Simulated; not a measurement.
# How long does PBE0 take for Si50H54?

Si50H54 has 104 atoms, and is taken here with a charge of +1 and with spin multiplicity 2. A run at the PBE0-D4/def2-SVP level (1170 basis functions) finished in 66 s, on one NVIDIA H100 GPU and 11 threads of an AMD EPYC 7R13 (Zen 3).

Neighbour distances: Si–Si 2.34 to 2.37 Å, Si–H 1.51 Å. Single points, computed with an electronic-structure code. Settings: def2-SVP (1170 functions); unrestricted; no search from other starts; density fitting. Each one ran with one NVIDIA H100 GPU and 11 threads of an AMD EPYC 7R13 (Zen 3).

| Method | Energy (hartree) | Wall time | Notes |
| --- | --- | --- | --- |
| PBE-D4 | −14496.08182 | 30 s | started from an earlier run |
| PBE0-D4 | −14497.52856 | 66 s |  |

No ratio is drawn from the two times, since the runs differ in settings.

The PBE0-D4 run was launched with `dft run in.yaml --threads 11 --pin off --events-out ev --progress --plain --max-ram 174080MiB --backend cuda --devices 0, --max-vram 75GiB`.

Each time is the wall time of a single run on a host shared with other jobs, which makes it rough. The program was a development build of December 2026, and later builds may differ in speed. The results hold for the settings shown, and need not be converged.
